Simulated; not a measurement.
Timings for C2H7NO: PBE, MP2 and more

C2H7NO (SMILES NCCO) has 11 atoms, and is taken here as neutral and with spin multiplicity 1. A run at the MP2/def2-QZVPP level (434 basis functions) needed 20 s, on 4 threads of an Intel Xeon at 2.7 GHz.

Neighbour distances include: C–O 1.40 Å, C–N 1.46 Å, C–C 1.52 Å, O–H 0.97 Å. Single points, run with an electronic-structure code. Each one ran with 4 threads of an Intel Xeon at 2.7 GHz.

Method     Basis                       Energy (hartree)  Correlation energy (hartree)  Wall time  Notes
LDA        def2-TZVPP                  −208.73386        –                             1.1 s
PBE-D4     def2-TZVPP                  −210.22660        –                             1.7 s
r²SCAN-D4  def2-TZVPP                  −210.36075        –                             2.4 s
B3LYP-D4   def2-TZVPP                  −210.49600        –                             1.9 s
PBE0-D4    def2-SVP (91 functions)     −209.99683        –                             0.76 s
ωB97M-V    def2-TZVPP                  −210.38644        –                             4.7 s
B2PLYP     def2-TZVPP                  −210.30966        –                             4.6 s      4 frozen orbitals
MP2        def2-QZVPP (434 functions)  −210.07627        −0.86735                      20 s       4 frozen orbitals
CCSD(T)    def2-TZVPP                  −210.07190        −0.87320                      56 s       4 frozen orbitals

On like hardware and at like settings, ωB97M-V/def2-TZVPP took about 2.8 times as long as PBE-D4/def2-TZVPP, B2PLYP/def2-TZVPP about 2.7 times and CCSD(T)/def2-TZVPP about 33 times. No ratio to PBE-D4/def2-TZVPP is drawn for PBE0-D4/def2-SVP or MP2/def2-QZVPP, since the runs differ in settings.

Neighbour distances at the start include: C–O 1.42 Å, C–N 1.46 Å, C–C 1.53 Å, O–H 0.98 Å. Geometry optimisations, run with an electronic-structure code. Each run used 4 threads of an Intel Xeon at 2.5 GHz (Skylake/Cascade Lake).

Method     Basis                    Energy (hartree)  Dipole (D)  Wall time
PBE-D4     def2-SVP (91 functions)  −209.97282        1.11        9.1 s
r²SCAN-D4  def2-TZVPP               −210.35756        1.25        57 s
B3LYP-D4   def2-TZVPP               −210.49309        1.27        49 s

No ratio to PBE-D4/def2-SVP is drawn for r²SCAN-D4/def2-TZVPP or B3LYP-D4/def2-TZVPP, since the runs differ in settings.

The MP2/def2-QZVPP run was launched with:
    dft run input.yaml --threads 4 --pin off --max-ram 10240MiB --backend cpu --events-out ev --progress --plain --runs-dir out

Times are wall-clock times, each measured once on a host shared with other jobs, which makes it rough. The program was a development build of December 2026, and later builds may differ in speed. Unless noted, its times include a search for a lower state from other starts. The results hold for the settings shown, and need not be converged.
